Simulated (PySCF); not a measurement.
# C7H7FO2S: results and run times by method

C7H7FO2S (SMILES Cc1ccc(S(=O)(=O)F)cc1) has 18 atoms, and is taken here as neutral and with spin multiplicity 1. An NMR calculation at the PBE0/pcSseg-1 level (229 basis functions) needed 36 s in PySCF, on 1 thread of an Arm Neoverse V2.

Neighbour distances include: S–F 1.61 Å, S–O 1.44 Å, C–S 1.76 Å, C–C 1.39 to 1.50 Å. NMR calculations, computed with PySCF 2.14.0 (with in-house routines). Settings: density fitting. Each one ran with 1 thread of an Arm Neoverse V2.
- PBE0 (pcSseg-1, 229 functions; continuum solvent, water): 36 s; mean C shielding 62.1 ppm, mean H shielding 25.52 ppm, HOMO–LUMO gap 6.27 eV
- mPW1PW91 (pcSseg-2, 501 functions): 2.5 min; mean C shielding 57.4 ppm, mean H shielding 25.71 ppm, HOMO–LUMO gap 6.30 eV

No cost ratio is given, since the runs differ in settings.

Each time is the wall time of a single run on a host shared with other jobs, which makes it rough. Results belong to these settings; their convergence is not shown here.
